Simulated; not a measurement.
# AlSF at 10 levels of theory: results, times and hardware

AlSF has 3 atoms, and is taken here as neutral and with spin multiplicity 5, which need not be its ground state. A run at the CCSDT(Q)/cc-pVDZ level (50 basis functions) needed 69 s, on 1 thread of an Arm Neoverse V1. Every run below took under five minutes.

Neighbour distances: Al–S 2.21 Å, Al–F 1.65 Å. Single points, run with an electronic-structure code. Settings: cc-pVDZ (50 functions); unrestricted. Hardware for each run: 1 thread of an Arm Neoverse V1.

| Method | Energy (hartree) | Correlation energy (hartree) | Dipole (D) | Wall time | Notes |
| --- | --- | --- | --- | --- | --- |
| PBE | −739.91348 | – | – | 8.5 s |  |
| r²SCAN | −740.22599 | – | 4.73 | 23 s | also forces |
| HF | −738.81325 | – | – | 1.1 s |  |
| B3LYP | −740.34690 | – | – | 2.5 s |  |
| HSE06 | −739.95415 | – | – | 2.8 s |  |
| r²SCAN0 | −740.20801 | – | – | 6.0 s |  |
| B2PLYP | −739.98913 | – | – | 4.0 s | 11 frozen orbitals |
| RPA@PBE | −739.29046 | −0.52584 | – | 10 s | 11 frozen orbitals |
| CCSD(T) | −739.14704 | −0.33379 | – | 12 s | 11 frozen orbitals; also forces |
| CCSDT(Q) | −739.14853 | −0.33527 | – | 69 s | 11 frozen orbitals |

No ratio to PBE is drawn for the higher levels, because of different settings or searches for a lower state. CCSDT(Q) lies 1.49 millihartree below CCSD(T).

The CCSDT(Q) run was launched with `dft run in.yaml --threads 1 --pin off --events-out ev --progress --plain --max-ram 2393MiB`.

Times are wall-clock times, each measured once on a shared host, where other jobs can slow it. The times of the program are those of a development build of December 2026. Unless noted, its times include a search for a lower state from other starts. Results belong to these settings; their convergence is not shown here.
